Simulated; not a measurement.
# C4H7NOSi at 3 levels of theory: results, times and hardware

C4H7NOSi (SMILES Cc1coc([SiH3])n1) has 14 atoms, and is taken here as neutral and with spin multiplicity 1. A run at the CCSD(T)/def2-SVP level (137 basis functions) needed 28 s, on 2 threads of an Intel Xeon Platinum 8488C (Sapphire Rapids). Every run below took under a minute.

Neighbour distances include: Si–C 1.88 Å, C–O 1.36 to 1.37 Å, C–N 1.30 to 1.39 Å, C–C 1.37 to 1.49 Å. Single points, computed with an electronic-structure code. Each run used 2 threads of an Intel Xeon Platinum 8488C (Sapphire Rapids).
- MP2 (def2-TZVPP, 326 functions; 11 frozen orbitals): 13 s; energy −575.08856 hartree, correlation energy −1.19886 hartree
- CCSD(T) (def2-SVP, 137 functions; 11 frozen orbitals): 28 s; energy −574.52697 hartree, correlation energy −1.06461 hartree

No ratio is drawn from the two times, since the runs differ in settings.

Another geometry was used too. Neighbour distances include: Si–C 1.87 Å, C–O 1.35 Å, C–N 1.30 to 1.37 Å, C–C 1.36 to 1.48 Å. Single point, run with an electronic-structure code. Settings: def2-SVP (137 functions); no search from other starts. r²SCAN-D4 took 1.7 s on 2 threads of an Intel Xeon Platinum 8488C (Sapphire Rapids). Result: energy −575.59810 hartree, HOMO–LUMO gap 4.89 eV.

The CCSD(T)/def2-SVP run was launched with `dft run input.yaml --threads 2 --pin off --max-ram 5220MiB --events-out events.jsonl --progress --plain --runs-dir runs`.

Times are wall-clock times, each measured once on a shared host, where other jobs can slow it. The program was a development build of December 2026, and later builds may differ in speed. Unless noted, its times include a search for a lower state from other starts. Results belong to these settings; their convergence is not shown here.
